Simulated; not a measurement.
# Timings for LaSb4As3: PBEsol and r²SCAN

The system is a crystal of composition LaSb4As3. A relaxation of cell and atoms at the r²SCAN+rVV10 level (8 atoms, 4×6×4 k mesh) took 4.8 min, on 4 threads of an Arm Neoverse V2. Every run below took under ten minutes.

Starting cell: 8 atoms, space group Pm, edges of 6.664, 3.877 and 8.481 Å, angles of 90°, 87.8° and 90°, 27.37 Å³ per atom. Relaxation of cell and atoms, computed with an electronic-structure code. Settings: plane waves to 500 eV with PAW; a 4×6×4 k mesh; no spin polarisation. r²SCAN+rVV10 took 4.8 min on 4 threads of an Arm Neoverse V2. Result: relaxed volume 29.48 Å³/atom, no gap.

Starting cell: 8 atoms, space group Pm, edges of 7.215, 4.114 and 7.901 Å, angles of 90°, 90.2° and 90°, 29.31 Å³ per atom. Relaxation of cell and atoms, run with an electronic-structure code. Settings: plane waves to 420 eV with PAW; a 4×6×4 k mesh; no spin polarisation. PBEsol took 5.0 min on 4 threads of an Arm Neoverse V2. Result: relaxed volume 27.37 Å³/atom, no gap.

The r²SCAN+rVV10 run was launched with `dft run input.yaml --threads 4 --pin off --max-ram 4608MiB --backend cpu --events-out ev --progress --plain --runs-dir out`.

Times are wall-clock times, each measured once on a host shared with other jobs, which makes it rough. The times of the program are those of a development build of December 2026. Results belong to these settings; their convergence is not shown here.
